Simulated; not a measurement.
# The cost of calculations on C6H3ClO2

C6H3ClO2 (SMILES O=C1C=CC=C(Cl)C1=O) has 12 atoms, and is taken here as neutral and with spin multiplicity 1. A run at the CCSD(T)/def2-SVP level (145 basis functions) needed 31 s, on 4 threads of an Arm Neoverse V2. Every run below took under a minute.

Neighbour distances: C–Cl 1.73 Å, C–O 1.22 Å, C–C 1.36 to 1.58 Å, C–H 1.10 Å. Single points, computed with an electronic-structure code. Hardware for each run: 4 threads of an Arm Neoverse V2.
- MP2 (def2-TZVPP, 332 functions; 13 frozen orbitals): 11 s; energy −839.84208 hartree, correlation energy −1.56493 hartree
- CCSD(T) (def2-SVP, 145 functions; 13 frozen orbitals): 31 s; energy −839.03452 hartree, correlation energy −1.35191 hartree

No ratio is drawn from the two times, since the runs differ in settings.

Another geometry was used too. Neighbour distances: C–Cl 1.71 Å, C–O 1.20 to 1.21 Å, C–C 1.35 to 1.55 Å, C–H 1.08 Å. Single point, run with an electronic-structure code. Settings: def2-SVP (145 functions); no search from other starts. r²SCAN-D4 took 1.7 s on 4 threads of an Arm Neoverse V2. Result: energy −840.38255 hartree.

The CCSD(T)/def2-SVP run was launched with `dft run input.yaml --threads 4 --pin off --max-ram 7830MiB --events-out events.jsonl --progress --plain --runs-dir runs`.

Times are wall-clock times, each measured once on a host shared with other jobs, which makes it rough. The program was a development build of December 2026, and later builds may differ in speed. Unless noted, its times include a search for a lower state from other starts. Results belong to these settings; their convergence is not shown here.
